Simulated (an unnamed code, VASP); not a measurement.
# TmRu3B2: results and run times by method

The system is a crystal of composition TmRu3B2. A run at the r²SCAN level (6 atoms, 5×5×8 k mesh) finished in 84 s in the unnamed code, on 1 thread of an Intel Xeon 6975P-C (Granite Rapids), building on an earlier run.

Cell: 6 atoms, space group P6/mmm, edges of 5.461, 5.461 and 3.012 Å, angles of 90°, 90° and 120°, 12.97 Å³ per atom. Single point with forces, stress, populations and field gradients, run with VASP 6.6.1. Settings: plane waves to 520 eV with PAW (B, Ru_pv, Tm); a 6×6×9 k mesh; spin-polarised; PBE. Result: no gap, pressure 3.4 GPa, net moment 1.71 μB.

Another cell: 6 atoms, space group P6/mmm, edges of 5.430, 5.430 and 2.995 Å, angles of 90°, 90° and 120°, 12.74 Å³ per atom. Single point with forces, stress, DOS, Bader charges, populations and fields on a grid, run with the unnamed code. Settings: plane waves to 500 eV with PAW; a 5×5×8 k mesh; no spin polarisation; started from an earlier run. r²SCAN took 84 s on 1 thread of an Intel Xeon 6975P-C (Granite Rapids). Result: no gap, pressure 3.8 GPa.

The r²SCAN run was launched with `dft run input.yaml --threads 1 --pin off --max-ram 2560MiB --backend cpu --events-out ev --progress --plain --runs-dir out`.

Each time is the wall time of a single run on a shared host, where other jobs can slow it. The times of the unnamed code are those of a development build of December 2026. Some runs may not have reached the lowest state. Results belong to these settings; their convergence is not shown here.
